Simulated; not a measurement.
The cost of calculations on C4H11FNSi

C4H11FNSi (SMILES CC[N+]([SiH3])=CCF) has 18 atoms, and is taken here with a charge of +1 and with spin multiplicity 1. A run at the CCSD(T)/def2-SVP level (157 basis functions) finished in 12 s, on 4 threads of an Intel Xeon 6975P-C (Granite Rapids).

Neighbour distances include: Si–N 1.91 Å, C–F 1.37 Å, C–N 1.28 to 1.50 Å, C–C 1.49 to 1.52 Å. Single points, computed with an electronic-structure code. Each run used 4 threads of an Intel Xeon 6975P-C (Granite Rapids).

Method   Basis                       Energy (hartree)  Correlation energy (hartree)  Wall time  Notes
MP2      def2-TZVPP (382 functions)  −601.84869        −1.24231                      6.6 s      11 frozen orbitals
CCSD(T)  def2-SVP (157 functions)    −601.25230        −1.10812                      12 s       11 frozen orbitals

No cost ratio is given, since the runs differ in settings.

Another geometry was used too. Neighbour distances include: Si–N 1.89 Å, C–F 1.36 Å, C–N 1.27 to 1.45 Å, C–C 1.48 to 1.53 Å. Single point, run with an electronic-structure code. Settings: def2-SVP (157 functions); no search from other starts. r²SCAN-D4 took 1.0 s on 4 threads of an Intel Xeon 6975P-C (Granite Rapids). Result: energy −602.34999 hartree.

The CCSD(T)/def2-SVP run was launched with:
    dft run input.yaml --threads 4 --pin off --max-ram 7830MiB --events-out events.jsonl --progress --plain --runs-dir runs

Each time is the wall time of a single run on a shared host, where other jobs can slow it. The times of the program are those of a development build of December 2026. Unless noted, its times include a search for a lower state from other starts. The results hold for the settings shown, and need not be converged.
